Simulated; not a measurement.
# What PBE and CCSD(T) cost for CH5FS2Si

CH5FS2Si (SMILES FC([SiH3])SS) has 10 atoms, and is taken here as neutral and with spin multiplicity 1. A run at the CCSD(T)/def2-TZVPP level (258 basis functions) needed 2.6 min, on 4 threads of an Arm Neoverse V2. Every run below took under five minutes.

Neighbour distances include: S–S 2.04 Å, C–S 1.79 Å, Si–C 1.91 Å, C–F 1.39 Å. Single points, computed with an electronic-structure code. Each run used 4 threads of an Arm Neoverse V2.

| Method | Basis | Energy (hartree) | Correlation energy (hartree) | HOMO–LUMO gap (eV) | Dipole (D) | Wall time | Notes |
| --- | --- | --- | --- | --- | --- | --- | --- |
| PBE-D4 | def2-TZVPP (258 functions) | −1226.28517 | – | 4.33 | 0.52 | 2.5 s | also forces |
| r²SCAN-D4 | def2-TZVPP (258 functions) | −1226.77136 | – | 4.79 | 0.61 | 5.5 s | also forces |
| B3LYP-D4 | def2-TZVPP (258 functions) | −1226.98991 | – | 6.05 | 0.67 | 5.5 s | also forces |
| PBE0-D4 | def2-TZVPP (258 functions) | −1226.37981 | – | 6.51 | – | 3.5 s |  |
| ωB97X-V | def2-TZVPP (258 functions) | −1226.70440 | – | 11.04 | – | 8.5 s |  |
| B2PLYP | def2-TZVPP (258 functions) | −1226.44634 | – | – | – | 6.0 s | 17 frozen orbitals |
| MP2 | def2-QZVPP (474 functions) | −1225.29990 | −0.97487 | – | – | 21 s | 17 frozen orbitals |
| CCSD(T) | def2-TZVPP (258 functions) | −1225.28252 | −0.99535 | – | – | 2.6 min | 17 frozen orbitals |

With matching settings and hardware, r²SCAN-D4/def2-TZVPP took about 2.2 times as long as PBE-D4/def2-TZVPP, and B3LYP-D4/def2-TZVPP about 2.2 times. No ratio to PBE-D4/def2-TZVPP is drawn for the other higher levels, since the runs differ in settings.

The CCSD(T)/def2-TZVPP run was launched with `dft run in.yaml --threads 4 --pin off --events-out ev --progress --plain --max-ram 10444MiB`.

Times are wall-clock times, each measured once on a shared host, where other jobs can slow it. The program was a development build of December 2026, and later builds may differ in speed. Unless noted, its times include a search for a lower state from other starts. The results hold for the settings shown, and need not be converged.
